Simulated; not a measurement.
What PBE and CCSD(T) cost for Ni2O2

Ni2O2 has 4 atoms, and is taken here with a charge of +1 and with spin multiplicity 4, which need not be its ground state. A run at the CCSD(T)/def2-SVP level (90 basis functions) needed 40 s, on 4 threads of an Arm Neoverse V1, building on an earlier run. Every run below took under a minute.

Neighbour distances: Ni–Ni 2.52 Å, Ni–O 1.73 to 1.80 Å. Single points, run with an electronic-structure code. Settings: unrestricted; no search from other starts. Each one ran with 4 threads of an Arm Neoverse V1.

Method      Basis                      Energy (hartree)  Correlation energy (hartree)  Wall time  Notes
BLYP-D4     def2-TZVP (152 functions)  −3167.07234       –                             3.9 s      started from an earlier run
PBE-D4      def2-TZVP (152 functions)  −3166.26975       –                             3.7 s      started from an earlier run
r²SCAN-D4   def2-TZVP (152 functions)  −3166.77470       –                             12 s       started from an earlier run
HF          STO-3G (46 functions)      −3128.04800       –                             1.4 s
PBE0-D4     def2-TZVP (152 functions)  −3166.19330       –                             16 s       started from an earlier run
r²SCAN0-D4  def2-TZVP (152 functions)  −3166.61195       –                             32 s       started from an earlier run
ωB97X-V     def2-TZVP (152 functions)  −3166.44714       –                             47 s       started from an earlier run
MP2         def2-TZVP (152 functions)  −3164.70242       −1.50290                      28 s       12 frozen orbitals; started from an earlier run
RPA@PBE     def2-TZVP (152 functions)  −3165.27210       −2.58788                      6.5 s      12 frozen orbitals; started from an earlier run
CCSD(T)     def2-SVP (90 functions)    −3163.62249       −1.01701                      40 s       12 frozen orbitals; started from an earlier run

No ratio to PBE-D4/def2-TZVP is drawn for the higher levels, because of different settings or a start from an earlier run. ⟨S²⟩ of the unrestricted determinant reaches 7.01, against 3.75 for a pure spin state. The T1 diagnostic reaches 0.051, so coupled cluster is less dependable here than usual.

The CCSD(T)/def2-SVP run was launched with:
    dft run in.yaml --threads 4 --pin off --events-out ev --progress --plain --max-ram 3916MiB

Times are wall-clock times, each measured once on a shared host, where other jobs can slow it. The program was a development build of December 2026, and later builds may differ in speed. The results hold for the settings shown, and need not be converged.
